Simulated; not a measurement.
# How long does CCSD(T) take for CH6AlFGe?

CH6AlFGe has 10 atoms, and is taken here as neutral and with spin multiplicity 1. A run at the CCSD(T)/def2-SVP level (108 basis functions) took 8.1 s, on 2 threads of an Arm Neoverse V2.

Neighbour distances include: Al–Ge 2.61 Å, Al–F 1.67 Å, Al–C 1.94 Å, Ge–H 1.60 to 1.70 Å. Single points, computed with an electronic-structure code. Each one ran with 2 threads of an Arm Neoverse V2.
- MP2 (def2-TZVPP, 236 functions; 16 frozen orbitals): 4.5 s; energy −2458.99657 hartree, correlation energy −0.77926 hartree
- CCSD(T) (def2-SVP, 108 functions; 16 frozen orbitals): 8.1 s; energy −2458.38532 hartree, correlation energy −0.69218 hartree

No cost ratio is given, since the runs differ in settings.

Another geometry was used too. Neighbour distances include: Al–Ge 2.62 Å, Al–F 1.66 Å, Al–C 1.98 Å, Ge–H 1.61 to 1.85 Å. Single point, computed with an electronic-structure code. Settings: def2-SVP (108 functions); no search from other starts. r²SCAN-D4 took 1.8 s on 2 threads of an Arm Neoverse V2. Result: energy −2460.50701 hartree.

The CCSD(T)/def2-SVP run was launched with `dft run input.yaml --threads 2 --pin off --max-ram 4350MiB --events-out events.jsonl --progress --plain --runs-dir runs`.

Each time is the wall time of a single run on a host shared with other jobs, which makes it rough. The program was a development build of December 2026, and later builds may differ in speed. Unless noted, its times include a search for a lower state from other starts. Results belong to these settings; their convergence is not shown here.
